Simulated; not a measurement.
Na2HfO3: results and run times by method

The system is a crystal of composition Na2HfO3. A relaxation of cell and atoms at the r²SCAN+rVV10 level (6 atoms, 6×8×4 k mesh) took 2.4 min, on 2 threads of an Arm Neoverse V1. Every run below took under five minutes.

Starting cell: 6 atoms, space group Cmmm, edges of 4.073, 3.166 and 6.558 Å, angles of 90°, 108° and 90°, 13.40 Å³ per atom. Relaxation of cell and atoms, run with an electronic-structure code. Settings: plane waves to 500 eV with PAW; a 6×8×4 k mesh; no spin polarisation. r²SCAN+rVV10 took 2.4 min on 2 threads of an Arm Neoverse V1. Result: relaxed volume 13.14 Å³/atom, no gap.

Starting cell: 6 atoms, space group P1, edges of 4.010, 3.164 and 6.606 Å, angles of 90.9°, 109.1° and 91.3°, 13.20 Å³ per atom. Relaxation of cell and atoms, computed with an electronic-structure code. Settings: plane waves to 420 eV with PAW; a 4×6×4 k mesh; no spin polarisation. PBEsol took 3.3 min on 2 threads of an Arm Neoverse V1. Result: relaxed volume 11.78 Å³/atom, gap 3.54 eV.

The r²SCAN+rVV10 run was launched with:
    dft run input.yaml --threads 2 --pin off --max-ram 2211MiB --backend cpu --events-out ev --progress --plain --runs-dir out

Each time is the wall time of a single run on a host shared with other jobs, which makes it rough. The times of the program are those of a development build of December 2026. Gaps are read on the k mesh, which can miss the band edges. Results belong to these settings; their convergence is not shown here.
